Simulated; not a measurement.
# The cost of calculations on GaN2

GaN2 has 3 atoms, and is taken here with a charge of +1 and with spin multiplicity 3, which need not be its ground state. A run at the RPA@PBE/cc-pVTZ level (103 basis functions) needed 18 s, on one NVIDIA H100 GPU and 2 threads of an AMD EPYC 7R13 (Zen 3). Every run below took under a minute.

Neighbour distances: Ga–N 1.81 Å. Single points, computed with an electronic-structure code.

| Method | Basis | Energy (hartree) | Correlation energy (hartree) | Wall time | Hardware | Notes |
| --- | --- | --- | --- | --- | --- | --- |
| LDA | cc-pVTZ (103 functions) | −2029.89423 | – | 13 s | 1 × NVIDIA H100 + 2 threads, AMD EPYC 7R13 (Zen 3) | unrestricted |
| PBE | cc-pVTZ (103 functions) | −2033.42738 | – | 8.5 s | 1 × NVIDIA H100 + 2 threads, AMD EPYC 7R13 (Zen 3) | unrestricted |
| r²SCAN | cc-pVTZ (103 functions) | −2033.78307 | – | 12 s | 1 × NVIDIA H100 + 2 threads, AMD EPYC 7R13 (Zen 3) | unrestricted |
| HF | cc-pVTZ (103 functions) | −2031.76414 | – | 16 s | 1 thread, AMD EPYC 7R13 (Zen 3) | unrestricted |
| B3LYP | cc-pVTZ (103 functions) | −2033.89285 | – | 7.5 s | 1 × NVIDIA H100 + 2 threads, AMD EPYC 7R13 (Zen 3) | unrestricted |
| PBE0 | cc-pVTZ (103 functions) | −2033.46875 | – | 6.5 s | 1 × NVIDIA H100 + 2 threads, AMD EPYC 7R13 (Zen 3) | unrestricted |
| ωB97M-V | cc-pVTZ (103 functions) | −2033.70503 | – | 11 s | 1 × NVIDIA H100 + 2 threads, AMD EPYC 7R13 (Zen 3) | unrestricted |
| B2PLYP | cc-pVTZ (103 functions) | −2033.35220 | – | 6.0 s | 1 × NVIDIA H100 + 2 threads, AMD EPYC 7R13 (Zen 3) | 16 frozen orbitals; unrestricted |
| MP2 | 6-31G (47 functions) | −2031.62598 | −0.38168 | 1.0 s | 1 thread, Arm Neoverse V1 | no frozen orbitals; restricted open-shell; no search from other starts |
| RPA@PBE | cc-pVTZ (103 functions) | −2032.27736 | −0.57310 | 18 s | 1 × NVIDIA H100 + 2 threads, AMD EPYC 7R13 (Zen 3) | 16 frozen orbitals; unrestricted |

No ratio to PBE/cc-pVTZ is drawn for the higher levels, because of different hardware or settings or searches for a lower state. ⟨S²⟩ of the unrestricted determinant reaches 3.04, against 2.00 for a pure spin state. A busy host probably lengthened the runs of B3LYP/cc-pVTZ and PBE0/cc-pVTZ.

The RPA@PBE/cc-pVTZ run was launched with `dft run in.yaml --threads 2 --pin off --events-out ev --progress --plain --max-ram 24576MiB --backend cuda --devices 0, --max-vram 18GiB`.

Each time is the wall time of a single run on a shared host, where other jobs can slow it. Other jobs may have used the GPU too. The times of the program are those of a development build of December 2026. Unless noted, its times include a search for a lower state from other starts. The results hold for the settings shown, and need not be converged.
